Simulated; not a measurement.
# How long does r²SCAN take for SnH3Cl2F?

SnH3Cl2F has 7 atoms, and is taken here as neutral and with spin multiplicity 1. A geometry optimisation at the r²SCAN-D4/def2-SVP level (91 basis functions) took 34 s, on 2 threads of an Arm Neoverse V2. Every run below took under a minute.

Neighbour distances at the start: Sn–Cl 2.33 Å, Sn–F 1.90 Å, Sn–H 1.69 Å, H–H 0.72 Å. No bond of normal length joins SnHCl2F and H2, which come within 2.13 Å. Geometry optimisation, computed with an electronic-structure code. Settings: def2-SVP (91 functions); core potential. r²SCAN-D4 took 34 s on 2 threads of an Arm Neoverse V2. Result: energy −1236.02763 hartree, dipole 2.57 D.

Neighbour distances at the start: Sn–Cl 2.32 Å, Sn–F 1.89 Å, Sn–H 1.68 Å, H–H 0.71 Å. No bond of normal length joins SnHCl2F and H2, which come within 2.13 Å. Geometry optimisation, run with an electronic-structure code. Settings: def2-SVP (91 functions); core potential. HF took 42 s on 1 thread of an Arm Neoverse V1. Result: energy −1233.23484 hartree, dipole 2.88 D.

The r²SCAN-D4 run was launched with `dft run input.yaml --threads 2 --pin off --max-ram 3072MiB --backend cpu --events-out ev --progress --plain --runs-dir out`.

Each time is the wall time of a single run on a host shared with other jobs, which makes it rough. The program was a development build of December 2026, and later builds may differ in speed. Unless noted, its times include a search for a lower state from other starts. The results hold for the settings shown, and need not be converged.
